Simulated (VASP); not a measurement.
Input of a VASP 6.6.1 run:

The input INCAR:

```
SYSTEM = Zn
PREC = Accurate
ENCUT = 600
EDIFF = 1E-8
ISMEAR = -1
SIGMA = 0.05
LREAL = .FALSE.
LASPH = .TRUE.
NELM = 100
ALGO = Fast
ISIF = 3
LWAVE = .FALSE.
LCHARG = .TRUE.
GGA = PS
NBANDS = 12
IBRION = 6
NFREE = 2
POTIM = 0.015
NSW = 1
```

Contents of KPOINTS:

```
regular mesh
0
G
  9 9 9
  0 0 0
```

The input POSCAR:

```
Zn
1.0
   -1.5690370000      1.5690370000      1.5690370000
    1.5690370000     -1.5690370000      1.5690370000
    1.5690370000      1.5690370000     -1.5690370000
Zn
1
Direct
    0.0000000000      0.0000000000      0.0000000000
```

Potentials or basis: VASP PAW PBE potentials, release 64 (Zn).

Launch:

```sh
$ cat potpaw_PBE.64/Zn/POTCAR > POTCAR
$ mpirun -np 1 vasp_std > vasp.out
```

(1) Predict the elastic constants C11, C12, C44.

(2) Estimate the Voigt bulk modulus.

Answers

(1) 78, 48, 7 GPa.

(2) 58 GPa.

Note on the elastic constants: the cell is under a tension of 5.1 GPa (a pressure of −5.1 GPa), the mean of the first three numbers on OUTCAR's first "in kB" line. VASP's IBRION = 6 tables leave the pressure out of the nine constants of the upper-left block (C11, C12, …, C33). This is a convention, and it matters only for a stressed cell: the moduli and the test of stability need the slopes of stress against strain, which include it. So 5.1 GPa was taken from those nine, and the others, such as C44, are unchanged. That makes C11 78 GPa in place of 83, and the Voigt bulk modulus 58 GPa in place of 63.

Caveat: the cell is under stress, which shifts elastic constants; the PAW data sets were made with another functional, which shifts forces and pressure a little.

The PBEsol elastic-constant run behind this took 2.8 min of wall time on one MPI rank of AMD EPYC 9R45 (Zen 5). The host was shared with other jobs.
